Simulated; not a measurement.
# InSiNH5Cl: results and run times by method

InSiNH5Cl (SMILES Cl[SiH2][NH][InH2]) has 9 atoms, and is taken here as neutral and with spin multiplicity 1. A run at the CCSD(T)/def2-SVP level (101 basis functions) took 7.8 s, on 2 threads of an Intel Xeon Platinum 8259CL (Cascade Lake). Every run below took under ten seconds.

Neighbour distances include: In–N 2.06 Å, Si–Cl 2.09 Å, Si–N 1.71 Å, In–H 1.71 to 1.72 Å. Single points, computed with an electronic-structure code. Settings: core potential. Each one ran with 2 threads of an Intel Xeon Platinum 8259CL (Cascade Lake).

| Method | Basis | Energy (hartree) | Correlation energy (hartree) | Wall time | Notes |
| --- | --- | --- | --- | --- | --- |
| MP2 | def2-TZVPP (235 functions) | −995.94513 | −0.81908 | 6.9 s | 15 frozen orbitals |
| CCSD(T) | def2-SVP (101 functions) | −995.34072 | −0.55657 | 7.8 s | 15 frozen orbitals |

No cost ratio is given, since the runs differ in settings.

The CCSD(T)/def2-SVP run was launched with `dft run input.yaml --threads 2 --pin off --max-ram 4350MiB --events-out events.jsonl --progress --plain --runs-dir runs`.

Each time is the wall time of a single run on a host shared with other jobs, which makes it rough. The program was a development build of December 2026, and later builds may differ in speed. Unless noted, its times include a search for a lower state from other starts. The results hold for the settings shown, and need not be converged.
